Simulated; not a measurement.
What r²SCAN and CCSD(T) cost for AlSeCl2F

AlSeCl2F has 5 atoms, and is taken here as neutral and with spin multiplicity 1. A run at the CCSD(T)/def2-SVP level (100 basis functions) took 15 s, on 1 thread of an Intel Xeon at 2.7 GHz. Every run below took under a minute.

Neighbour distances: Se–Cl 2.30 Å, Al–Se 2.35 Å, Al–Cl 2.08 to 2.38 Å, Al–F 1.66 Å. Single points, run with an electronic-structure code. Hardware for each run: 1 thread of an Intel Xeon at 2.7 GHz.

Method   Basis                       Energy (hartree)  Correlation energy (hartree)  HOMO–LUMO gap (eV)  Dipole (D)  Wall time  Notes
PBE0     def2-TZVPD (232 functions)  −3663.71187       –                             3.78                2.08        22 s       also forces
MP2      def2-TZVPP (205 functions)  −3661.43873       −0.96023                      –                   –           13 s       25 frozen orbitals
CCSD(T)  def2-SVP (100 functions)    −3660.42888       −0.78035                      –                   –           15 s       25 frozen orbitals

No ratio to PBE0/def2-TZVPD is drawn for MP2/def2-TZVPP or CCSD(T)/def2-SVP, since the runs differ in settings.

Another geometry was used too. Neighbour distances: Se–Cl 2.27 Å, Al–Se 2.36 Å, Al–Cl 2.02 to 2.29 Å, Al–F 1.65 Å. Single point, computed with an electronic-structure code. Settings: def2-SVP (100 functions); no search from other starts. r²SCAN-D4 took 2.6 s on 1 thread of an Intel Xeon at 2.7 GHz. Result: energy −3663.54932 hartree, HOMO–LUMO gap 2.05 eV.

The CCSD(T)/def2-SVP run was launched with:
    dft run input.yaml --threads 1 --pin off --max-ram 2610MiB --events-out events.jsonl --progress --plain --runs-dir runs

Times are wall-clock times, each measured once on a shared host, where other jobs can slow it. The times of the program are those of a development build of December 2026. Unless noted, its times include a search for a lower state from other starts. Results belong to these settings; their convergence is not shown here.
